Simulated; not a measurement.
# Sn4Se3S at 2 levels of theory: results, times and hardware

The system is a crystal of composition Sn4Se3S. A run at the r²SCAN level (8 atoms, 8×6×4 k mesh) took 14 min, on 1 thread of an Arm Neoverse N1.

Cell: 8 atoms, space group Pmmm, edges of 4.246, 6.014 and 8.496 Å, angles of 90°, 27.12 Å³ per atom. Single points with forces, stress, bands on a path, DOS, Bader charges, populations and fields on a grid, computed with an electronic-structure code. Settings: an 8×6×4 k mesh; no spin polarisation. Each one ran with 1 thread of an Arm Neoverse N1.

| Method | Basis | Gap (eV) | Pressure (GPa) | Largest force (eV/Å) | Wall time |
| --- | --- | --- | --- | --- | --- |
| PBE | PAW, 420 eV | 0.32 | 0.0 | 0.001 | 8.7 min |
| r²SCAN | PAW, 500 eV | none | −1.1 | 0.012 | 14 min |

No ratio is drawn from the two times, since the runs differ in settings.

The r²SCAN run was launched with `dft run input.yaml --threads 1 --pin off --max-ram 2560MiB --backend cpu --events-out ev --progress --plain --runs-dir out`.

Times are wall-clock times, each measured once on a shared host, where other jobs can slow it. The times of the program are those of a development build of December 2026. Gaps are read on the k mesh, which can miss the band edges. Results belong to these settings; their convergence is not shown here.
